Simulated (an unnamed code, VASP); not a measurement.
# Timings for In15GaSbAs15: PBEsol, HSE06 and more

The system is a periodic cell of composition In15GaSbAs15. A run at the HSE06 level (64 atoms, 1×1×1 k mesh) needed 44 s in the unnamed code, on one NVIDIA GB200 GPU and 8 threads of an Arm Neoverse V2.

Cell: 64 atoms, space group Cm, edges of 12.174 Å, angles of 90°, 28.19 Å³ per atom. Single points with forces, populations and analysis of states, run with the unnamed code. Settings: a 1×1×1 k mesh; no spin polarisation. Each run used one NVIDIA GB200 GPU and 8 threads of an Arm Neoverse V2.
- r²SCAN (plane waves to 500 eV with PAW): 5.2 s; gap 0.08 eV, largest force 0.074 eV/Å
- HSE06 (plane waves to 420 eV with PAW): 44 s; gap 0.43 eV, largest force 0.066 eV/Å

No cost ratio is given, since the runs differ in settings.

The cell is the same as above. Single points with forces and stress, run with VASP 6.6.1. Settings: no spin polarisation.
- PBEsol (plane waves to 500 eV with PAW (As, Ga_d, In_d, Sb); 1×1×1 shifted mesh; symmetry off): gap 1.00 eV, pressure 0.1 GPa, largest force 0.031 eV/Å
- r²SCAN (plane waves to 520 eV with PAW (As, Ga_d, In_d, Sb); 1×1×1 mesh): pressure 1.0 GPa, largest force 0.105 eV/Å

The HSE06 run was launched with `dft run in.yaml --threads 8 --pin off --max-ram 118750MiB --runs-dir r --events-out ev --progress --plain --backend cuda --devices 0, --max-vram 170GiB`.

Each time is the wall time of a single run on a host shared with other jobs, which makes it rough. Other jobs may have used the GPU too. The times of the unnamed code are those of a development build of December 2026. Gaps are read on the k mesh, which can miss the band edges. The results hold for the settings shown, and need not be converged.
